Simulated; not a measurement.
# Timings for Be32S31: PBEsol and HSE06

The system is a supercell of composition Be32S31 with a charge of +1 per cell. A run at the HSE06 level (63 atoms, 1×1×1 shifted k mesh) finished in 14 s, on one NVIDIA GB200 GPU and 8 threads of an Arm Neoverse V2. Every run below took under a minute.

Cell: 63 atoms, edges of 9.676 Å, angles of 90°, 14.38 Å³ per atom. Single point with forces, populations and analysis of states, run with an electronic-structure code. Settings: plane waves to 420 eV with PAW; a 1×1×1 shifted k mesh; spin-polarised; symmetry off. HSE06 took 14 s on one NVIDIA GB200 GPU and 8 threads of an Arm Neoverse V2. Result: largest force 0.053 eV/Å.

At one k point in this cell, the results of HSE06 may be off.

Starting cell: 63 atoms, edges of 9.676 Å, angles of 90°, 14.38 Å³ per atom. Its atoms' positions may differ from those above. Relaxation of the atoms, run with an electronic-structure code. Further output: populations. Settings: plane waves to 420 eV with PAW; a 1×1×1 shifted k mesh; spin-polarised; symmetry off. PBEsol took 3.6 s on one NVIDIA GB200 GPU and 8 threads of an Arm Neoverse V2. Result: gap 0.79 eV, net moment 1.00 μB.

The HSE06 run was launched with `dft run in.yaml --threads 8 --pin off --max-ram 118750MiB --runs-dir r --events-out ev --progress --plain --backend cuda --devices 0, --max-vram 170GiB`.

Each time is the wall time of a single run on a shared host, where other jobs can slow it. Other jobs may have used the GPU too. The times of the program are those of a development build of December 2026. With spin, its times can include a search for a lower state. Gaps lie between the cell's highest filled and lowest empty level on the k mesh. The results hold for the settings shown, and need not be converged.
